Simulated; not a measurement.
# What HF and PBE0 cost for CH3BNSi

CH3BNSi (SMILES [BH]N=C=[SiH2]) has 7 atoms, and is taken here as neutral and with spin multiplicity 2. A geometry optimisation at the PBE0-D4/def2-TZVP level (148 basis functions) finished in 55 s, on 1 thread of an Intel Xeon 6975P-C (Granite Rapids).

Neighbour distances at the start include: Si–C 1.72 Å, C–N 1.27 Å, B–N 1.29 Å, Si–H 1.50 Å. Geometry optimisations, run with an electronic-structure code. Settings: def2-TZVP (148 functions); unrestricted.
- HF: 5.7 min on 1 thread of an Arm Neoverse N1; energy −407.64435 hartree, dipole 1.35 D
- PBE0-D4: 55 s on 1 thread of an Intel Xeon 6975P-C (Granite Rapids); energy −408.67870 hartree, dipole 0.51 D

No ratio is drawn from the two times, since the runs differ in hardware. ⟨S²⟩ of the unrestricted determinant reaches 1.59, against 0.75 for a pure spin state.

The PBE0-D4 run was launched with `dft run input.yaml --threads 1 --pin off --max-ram 2560MiB --backend cpu --events-out ev --progress --plain --runs-dir out`.

Times are wall-clock times, each measured once on a shared host, where other jobs can slow it. The program was a development build of December 2026, and later builds may differ in speed. Unless noted, its times include a search for a lower state from other starts. The results hold for the settings shown, and need not be converged.
